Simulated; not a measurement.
# What HF and CAM-B3LYP cost for C2H8N2OSSi

C2H8N2OSSi (SMILES NC1(O)NC[SiH2]S1) has 15 atoms, and is taken here as neutral and with spin multiplicity 1. A geometry optimisation at the CAM-B3LYP/STO-3G level (51 basis functions) needed 85 s, on 1 thread of an Arm Neoverse V2. Every run below took under five minutes.

Neighbour distances at the start include: Si–S 2.17 Å, C–S 1.77 Å, Si–C 1.86 Å, C–O 1.37 Å. Geometry optimisations, computed with an electronic-structure code.
- HF (def2-SVP, 146 functions): 24 s on 2 threads of an AMD EPYC 9R45 (Zen 5); energy −950.21727 hartree, dipole 1.99 D
- CAM-B3LYP (STO-3G, 51 functions; unrestricted): 85 s on 1 thread of an Arm Neoverse V2; energy −942.06857 hartree, dipole 1.95 D

No ratio is drawn from the two times, since the runs differ in hardware and settings.

The CAM-B3LYP/STO-3G run was launched with `dft run input.yaml --threads 1 --pin off --max-ram 2048MiB --backend cpu --events-out ev --progress --plain --runs-dir out`.

Each time is the wall time of a single run on a shared host, where other jobs can slow it. The times of the program are those of a development build of December 2026. Unless noted, its times include a search for a lower state from other starts. Results belong to these settings; their convergence is not shown here.
